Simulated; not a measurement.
# What PBE and r²SCAN cost for Sc2CuGa

The system is a crystal of composition Sc2CuGa. A relaxation of cell and atoms at the r²SCAN level (4 atoms, 12×12×12 k mesh) finished in 1.8 min, on 1 thread of an Arm Neoverse V1.

Starting cell: 4 atoms, space group Fm-3m, edges of 4.666 Å, angles of 60°, 17.96 Å³ per atom. Relaxations of cell and atoms, computed with an electronic-structure code. Settings: a 12×12×12 k mesh; no spin polarisation.
- PBE (plane waves to 420 eV with PAW): 37 s on 1 thread of an Arm Neoverse V2; relaxed volume 18.23 Å³/atom, no gap
- r²SCAN (plane waves to 500 eV with PAW): 1.8 min on 1 thread of an Arm Neoverse V1; relaxed volume 17.90 Å³/atom, no gap

No cost ratio is given, since the runs differ in hardware and settings.

The r²SCAN run was launched with `dft run input.yaml --threads 1 --pin off --max-ram 2560MiB --backend cpu --events-out ev --progress --plain --runs-dir out`.

Times are wall-clock times, each measured once on a host shared with other jobs, which makes it rough. The times of the program are those of a development build of December 2026. Results belong to these settings; their convergence is not shown here.
